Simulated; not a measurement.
The cost of calculations on BGeH5O

BGeH5O (SMILES B[O][GeH3]) has 8 atoms, and is taken here as neutral and with spin multiplicity 1. A run at the CCSD(T)/def2-TZVPP level (180 basis functions) finished in 64 s, on 2 threads of an Arm Neoverse V1. Every run below took under five minutes.

Neighbour distances: Ge–O 1.80 Å, B–O 1.34 Å, Ge–H 1.53 to 1.54 Å, B–H 1.20 to 1.21 Å. Single points, computed with an electronic-structure code. Hardware for each run: 2 threads of an Arm Neoverse V1.

Method     Basis                       Energy (hartree)  Correlation energy (hartree)  HOMO–LUMO gap (eV)  Dipole (D)  Wall time  Notes
BLYP-D4    def2-TZVPP (180 functions)  −2180.19367       –                             5.45                –           2.2 s
revPBE-D4  def2-TZVPP (180 functions)  −2179.97687       –                             5.46                –           2.1 s
B97M-V     def2-TZVPP (180 functions)  −2179.76469       –                             6.07                –           11 s
r²SCAN-D4  def2-TZVPP (180 functions)  −2180.09542       –                             6.11                1.92        5.5 s      also forces
B3LYP      def2-TZVPP (180 functions)  −2180.22216       –                             –                   –           3.0 s
HSE06-D4   def2-TZVPP (180 functions)  −2179.77331       –                             7.05                –           3.3 s
PBE0-D4    def2-TZVPP (180 functions)  −2179.77890       –                             7.83                –           3.1 s
B2PLYP     def2-TZVPP (180 functions)  −2179.71714       –                             –                   –           4.9 s      11 frozen orbitals
MP2        def2-QZVPP (353 functions)  −2178.85646       −0.89162                      –                   –           19 s       11 frozen orbitals
RPA@PBE    def2-TZVPP (180 functions)  −2178.85961       −0.99662                      –                   –           4.8 s      11 frozen orbitals
CCSD(T)    def2-TZVPP (180 functions)  −2178.56721       −0.65024                      –                   –           64 s       11 frozen orbitals

On like hardware and at like settings, B2PLYP/def2-TZVPP took about 2.3 times as long as BLYP-D4/def2-TZVPP, RPA@PBE/def2-TZVPP about 2.2 times and CCSD(T)/def2-TZVPP about 30 times. No ratio to BLYP-D4/def2-TZVPP is drawn for r²SCAN-D4/def2-TZVPP or MP2/def2-QZVPP, since the runs differ in settings.

The CCSD(T)/def2-TZVPP run was launched with:
    dft run in.yaml --threads 2 --pin off --events-out ev --progress --plain --max-ram 4352MiB

Each time is the wall time of a single run on a shared host, where other jobs can slow it. The times of the program are those of a development build of December 2026. Unless noted, its times include a search for a lower state from other starts. The results hold for the settings shown, and need not be converged.
